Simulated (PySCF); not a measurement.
# C5H7F: results and run times by method

C5H7F (SMILES CC#CC(C)F) has 13 atoms, and is taken here as neutral and with spin multiplicity 1. An NMR calculation at the B3LYP/pcSseg-1 level (137 basis functions) needed 18 s in PySCF, on 1 thread of an Arm Neoverse N1.

Neighbour distances: C–F 1.38 Å, C–C 1.21 to 1.52 Å, C–H 1.10 to 1.11 Å. NMR calculations, run with PySCF 2.14.0 (with in-house routines). Settings: pcSseg-1 (137 functions); density fitting.

| Method | Mean C shielding (ppm) | Mean H shielding (ppm) | HOMO–LUMO gap (eV) | Wall time | Hardware |
| --- | --- | --- | --- | --- | --- |
| B97-D | 124.3 | 29.19 | 6.01 | 24 s | 1 thread, Arm Neoverse N1 |
| PBE | 123.4 | 29.00 | 5.95 | 25 s | 1 thread, Arm Neoverse N1 |
| B3LYP | 122.9 | 29.21 | 7.78 | 18 s | 1 thread, Arm Neoverse N1 |
| PBE0 | 128.1 | 29.11 | 8.24 | 9.1 s | 1 thread, Arm Neoverse V2 |

On like hardware and at like settings, B3LYP took about 0.72 times as long as PBE. A ratio under one can come from fewer iterations or a quieter host. No ratio to PBE is drawn for PBE0, since the runs differ in hardware.

Times are wall-clock times, each measured once on a shared host, where other jobs can slow it. The results hold for the settings shown, and need not be converged.
